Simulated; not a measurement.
# Si3H3ClF: results and run times by method

Si3H3ClF (SMILES F[SiH]1[SiH2][Si+]1Cl) has 8 atoms, and is taken here with a charge of +1 and with spin multiplicity 1. A run at the CCSD(T)/def2-SVP level (101 basis functions) took 3.6 s, on 2 threads of an Intel Xeon 6975P-C (Granite Rapids). Every run below took under ten seconds.

Neighbour distances: Si–Cl 2.02 Å, Si–Si 2.27 to 2.66 Å, Si–F 1.60 Å, Si–H 1.48 to 1.49 Å. Single points, run with an electronic-structure code. Each one ran with 2 threads of an Intel Xeon 6975P-C (Granite Rapids).

| Method | Basis | Energy (hartree) | Correlation energy (hartree) | HOMO–LUMO gap (eV) | Wall time | Notes |
| --- | --- | --- | --- | --- | --- | --- |
| PBE0 | def2-TZVPD (242 functions) | −1429.56686 | – | 4.12 | 6.6 s | also forces |
| MP2 | def2-TZVPP (241 functions) | −1428.10758 | −0.76324 | – | 5.1 s | 21 frozen orbitals |
| CCSD(T) | def2-SVP (101 functions) | −1427.38992 | −0.65552 | – | 3.6 s | 21 frozen orbitals |

No ratio to PBE0/def2-TZVPD is drawn for MP2/def2-TZVPP or CCSD(T)/def2-SVP, since the runs differ in settings.

The CCSD(T)/def2-SVP run was launched with `dft run input.yaml --threads 2 --pin off --max-ram 4350MiB --events-out events.jsonl --progress --plain --runs-dir runs`.

Times are wall-clock times, each measured once on a shared host, where other jobs can slow it. The times of the program are those of a development build of December 2026. Unless noted, its times include a search for a lower state from other starts. The results hold for the settings shown, and need not be converged.
